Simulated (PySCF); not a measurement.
# Timings for C6H2FNO2: BHandHLYP and PBE0

C6H2FNO2 (SMILES N#Cc1c(F)ccoc1=O) has 12 atoms, and is taken here as neutral and with spin multiplicity 1. An NMR calculation at the PBE0/pcSseg-1 level (180 basis functions) took 25 s in PySCF, on 1 thread of an Arm Neoverse V2.

Neighbour distances include: C–F 1.33 Å, C–O 1.20 to 1.39 Å, C–N 1.14 Å, C–C 1.35 to 1.46 Å. NMR calculations with field gradients, computed with PySCF 2.14.0 (with in-house routines). Settings: density fitting. Each run used 1 thread of an Arm Neoverse V2.

| Method | Basis | Mean C shielding (ppm) | Mean H shielding (ppm) | HOMO–LUMO gap (eV) | Wall time | Notes |
| --- | --- | --- | --- | --- | --- | --- |
| BHandHLYP | cc-pVDZ (150 functions) | 66.6 | 25.11 | 6.89 | 17 s |  |
| PBE0 | pcSseg-1 (180 functions) | 49.1 | 24.64 | 5.01 | 25 s | also fields on a grid |

No cost ratio is given, since the runs differ in settings.

Times are wall-clock times, each measured once on a shared host, where other jobs can slow it. Results belong to these settings; their convergence is not shown here.
